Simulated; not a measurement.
# The cost of calculations on Cd16BTe15

The system is a supercell of composition Cd16BTe15 with a charge of −2 per cell. A run at the HSE06 level (32 atoms, 1×1×1 shifted k mesh) needed 85 s, on one NVIDIA H100 GPU and 2 threads of an AMD EPYC 7R13 (Zen 3), building on an earlier run. Every run below took under five minutes.

Cell: 32 atoms, edges of 11.356 Å, angles of 109.5°, 35.23 Å³ per atom. Single points with forces, computed with an electronic-structure code. Settings: a 1×1×1 shifted k mesh; spin-polarised; total moment held. Hardware for each run: one NVIDIA H100 GPU and 2 threads of an AMD EPYC 7R13 (Zen 3).
- PBE (plane waves to 550 eV with PAW (an earlier set)): 6.5 s; gap 0.50 eV, largest force 0.013 eV/Å, net moment 1.00 μB
- r²SCAN (plane waves to 500 eV with PAW (an earlier set)): 10 s; gap 0.93 eV, largest force 0.054 eV/Å, net moment 1.00 μB
- HSE06 (plane waves to 420 eV with PAW (an earlier set); started from an earlier run; also populations, field gradients and analysis of states): 85 s; largest force 0.094 eV/Å

No ratio to PBE is drawn for r²SCAN or HSE06, since the runs differ in settings. At one k point in this cell, the results of HSE06 may be off.

Each time is the wall time of a single run on a host shared with other jobs, which makes it rough. Other jobs may have used the GPU too. The program was a development build of December 2026, and later builds may differ in speed. With spin, its times can include a search for a lower state. Gaps lie between the cell's highest filled and lowest empty level on the k mesh. Results belong to these settings; their convergence is not shown here.
